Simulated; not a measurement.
# CH2FInSi at 2 levels of theory: results, times and hardware

CH2FInSi (SMILES C=[Si-][In+][F]) has 6 atoms, and is taken here as neutral and with spin multiplicity 3, which need not be its ground state. A run at the r²SCAN-D4/def2-SVP level (82 basis functions) finished in 1.8 s, on 2 threads of an Intel Xeon 6975P-C (Granite Rapids). Every run below took under ten seconds.

Neighbour distances: In–Si 2.86 Å, In–F 2.08 Å, Si–C 1.89 Å, C–H 1.09 Å. Single points, run with an electronic-structure code. Settings: unrestricted. Each run used 2 threads of an Intel Xeon 6975P-C (Granite Rapids).
- r²SCAN-D4 (def2-SVP, 82 functions; no search from other starts; core potential): 1.8 s; energy −618.47655 hartree
- HF (STO-3G, 48 functions): 1.6 s; energy −6104.91310 hartree

No cost ratio is given, since the runs differ in settings. ⟨S²⟩ of the unrestricted determinant reaches 2.19, against 2.00 for a pure spin state.

The r²SCAN-D4/def2-SVP run was launched with `dft run input.yaml --threads 2 --pin off --max-ram 4350MiB --events-out events.jsonl --progress --plain --runs-dir runs`.

Each time is the wall time of a single run on a shared host, where other jobs can slow it. The times of the program are those of a development build of December 2026. Unless noted, its times include a search for a lower state from other starts. Results belong to these settings; their convergence is not shown here.
